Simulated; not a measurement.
# What PBE and HSE06 cost for Ga16O25

The system is a supercell of composition Ga16O25 with a charge of +1 per cell. A run at the HSE06 level (41 atoms, 1×1×1 shifted k mesh) took 2.4 min, on 8 threads of an Intel Xeon Platinum 8259CL (Cascade Lake), building on an earlier run. Every run below took under five minutes.

Cell: 41 atoms, edges of 5.399, 10.798 and 10.798 Å, angles of 55.9°, 9.82 Å³ per atom. Single points with forces, computed with an electronic-structure code. Settings: a 1×1×1 shifted k mesh; spin-polarised; total moment held. Each run used 8 threads of an Intel Xeon Platinum 8259CL (Cascade Lake).

| Method | Basis | Gap (eV) | Largest force (eV/Å) | Net moment (μB) | Wall time | Notes |
| --- | --- | --- | --- | --- | --- | --- |
| PBE | PAW (an earlier set), 550 eV | 0.56 | 0.010 | 1.00 | 10 s |  |
| r²SCAN | PAW (an earlier set), 500 eV | 0.94 | 0.639 | 1.00 | 15 s |  |
| HSE06 | PAW (an earlier set), 420 eV | 2.36 | 1.963 | 1.00 | 2.4 min | started from an earlier run; also populations, field gradients and analysis of states |

No ratio to PBE is drawn for r²SCAN or HSE06, since the runs differ in settings. At one k point in this cell, the results of HSE06 may be off.

The HSE06 run was launched with `dft run input.yaml --threads 8 --pin off --max-ram 18841MiB --backend cpu --events-out ev --progress --plain --runs-dir out`.

Each time is the wall time of a single run on a shared host, where other jobs can slow it. The program was a development build of December 2026, and later builds may differ in speed. With spin, its times can include a search for a lower state. Gaps lie between the cell's highest filled and lowest empty level on the k mesh. The 1×1×1 mesh is coarse, and a denser one would cost more. Results belong to these settings; their convergence is not shown here.
